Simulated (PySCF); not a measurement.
# What PBE and PBE0 cost for C3H2N3

C3H2N3 (SMILES [c-]1ncncn1) has 8 atoms, and is taken here with a charge of −1 and with spin multiplicity 1. A run at the PBE0-D3(BJ)/ma-def2-TZVP level (222 basis functions) took 5.8 s in PySCF, on 1 thread of an Intel Xeon 6975P-C (Granite Rapids). Every run below took under a minute.

Neighbour distances: C–N 1.32 to 1.39 Å, C–H 1.10 Å. Single points, run with PySCF 2.14.0 (with in-house routines). Settings: ma-def2-TZVP (222 functions); density fitting. Hardware for each run: 1 thread of an Intel Xeon 6975P-C (Granite Rapids).
- OPBE: 13 s; energy −279.70980 hartree, HOMO–LUMO gap 1.49 eV
- PBE-D3(BJ): 13 s; energy −279.52412 hartree, HOMO–LUMO gap 1.59 eV
- TPSS-D3(BJ): 21 s; energy −279.89519 hartree, HOMO–LUMO gap 1.90 eV
- B97-2: 6.1 s; energy −279.73116 hartree, HOMO–LUMO gap 3.18 eV
- CAM-B3LYP-D3(BJ): 7.2 s; energy −279.71415 hartree, HOMO–LUMO gap 5.17 eV
- PBE0-D3(BJ): 5.8 s; energy −279.52053 hartree, HOMO–LUMO gap 3.39 eV

On like hardware and at like settings, PBE0-D3(BJ) took about 0.44 times as long as PBE-D3(BJ). A ratio under one can come from fewer iterations or a quieter host. No ratio to PBE-D3(BJ) is drawn for TPSS-D3(BJ), since the runs differ in settings. The highest filled level lies above zero in at least one run, where the extra charge is then held only by the finite basis.

Each time is the wall time of a single run on a shared host, where other jobs can slow it. Results belong to these settings; their convergence is not shown here.
